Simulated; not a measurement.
# What PBE and CCSD(T) cost for BCl3

BCl3 has 4 atoms, and is taken here as neutral and with spin multiplicity 3, which need not be its ground state. A run at the CCSD(T)/def2-TZVPP level (157 basis functions) needed 8.4 min, on 1 thread of an AMD EPYC (Zen 3). Every run below took under ten minutes.

Neighbour distances: B–Cl 1.74 Å. Single points, computed with an electronic-structure code. Settings: unrestricted.

| Method | Basis | Energy (hartree) | Correlation energy (hartree) | Wall time | Hardware | Notes |
| --- | --- | --- | --- | --- | --- | --- |
| PBE | cc-pVDZ (68 functions) | −1404.79153 | – | 14 s | 1 thread, AMD EPYC 7R13 (Zen 3) |  |
| r²SCAN | cc-pVDZ (68 functions) | −1405.28625 | – | 33 s | 1 thread, AMD EPYC 7R13 (Zen 3) |  |
| HF | cc-pVDZ (68 functions) | −1403.08779 | – | 6.0 s | 1 thread, AMD EPYC 7R13 (Zen 3) |  |
| B3LYP | cc-pVDZ (68 functions) | −1405.42368 | – | 2.9 s | 1 thread, AMD EPYC 7R13 (Zen 3) |  |
| PBE0 | cc-pVDZ (68 functions) | −1404.89635 | – | 2.8 s | 1 thread, AMD EPYC 7R13 (Zen 3) |  |
| ωB97M-V | cc-pVDZ (68 functions) | −1405.28903 | – | 14 s | 1 thread, AMD EPYC 7R13 (Zen 3) |  |
| B2PLYP | cc-pVDZ (68 functions) | −1404.90314 | – | 6.5 s | 1 thread, AMD EPYC 7R13 (Zen 3) | 16 frozen orbitals |
| B2PLYP | def2-TZVP (142 functions) | −1404.99454 | – | 3.2 s | 1 × NVIDIA H100 + 1 thread, AMD EPYC 7R13 (Zen 3) | 16 frozen orbitals |
| RPA@PBE | cc-pVDZ (68 functions) | −1403.85345 | −0.80575 | 17 s | 1 thread, AMD EPYC 7R13 (Zen 3) | 16 frozen orbitals |

No ratio to PBE/cc-pVDZ is drawn for the higher levels, because of different hardware or settings or searches for a lower state.

Another geometry was used too. Neighbour distances: B–Cl 1.76 to 1.91 Å. Single point, computed with an electronic-structure code. Settings: def2-TZVPP (157 functions); unrestricted. CCSD(T) (16 frozen orbitals) took 8.4 min on 1 thread of an AMD EPYC (Zen 3). Result: energy −1403.90767 hartree, correlation energy −0.72870 hartree.

The CCSD(T)/def2-TZVPP run was launched with `dft run input.yaml --threads 1 --pin off --max-ram 2610MiB --events-out events.jsonl --progress --plain --runs-dir runs`.

Each time is the wall time of a single run on a host shared with other jobs, which makes it rough. Other jobs may have used the GPU too. The program was a development build of December 2026, and later builds may differ in speed. Unless noted, its times include a search for a lower state from other starts. The results hold for the settings shown, and need not be converged.
